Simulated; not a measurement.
What PBE and PBE0 cost for GeH3OCl2F

GeH3OCl2F has 8 atoms, and is taken here as neutral and with spin multiplicity 1. A geometry optimisation at the PBE0/def2-SVP level (111 basis functions) finished in 2.3 min, on 2 threads of an Arm Neoverse V2. Every run below took under five minutes.

Neighbour distances at the start include: Ge–Cl 2.12 to 2.13 Å, Ge–F 1.72 Å, Ge–O 1.76 Å, O–H 0.97 Å. No bond of normal length joins GeHOCl2F and H2, which come within 2.16 Å. Geometry optimisation, computed with an electronic-structure code. Settings: def2-SVP (111 functions). PBE0 took 2.3 min on 2 threads of an Arm Neoverse V2. Result: energy −3172.96251 hartree, dipole 1.30 D.

Neighbour distances at the start include: Ge–Cl 2.14 to 2.16 Å, Ge–F 1.74 Å, Ge–O 1.77 Å, O–H 0.98 Å. No bond of normal length joins GeHOCl2F and H2, which come within 2.22 Å. Geometry optimisation, run with an electronic-structure code. Settings: def2-mTZVP (132 functions). PBE took 87 s on 4 threads of an Arm Neoverse V1. Result: energy −3173.61671 hartree, dipole 1.70 D.

The PBE0/def2-SVP run was launched with:
    dft run input.yaml --threads 2 --pin off --max-ram 3072MiB --backend cpu --events-out ev --progress --plain --runs-dir out

Times are wall-clock times, each measured once on a host shared with other jobs, which makes it rough. The times of the program are those of a development build of December 2026. Unless noted, its times include a search for a lower state from other starts. Results belong to these settings; their convergence is not shown here.
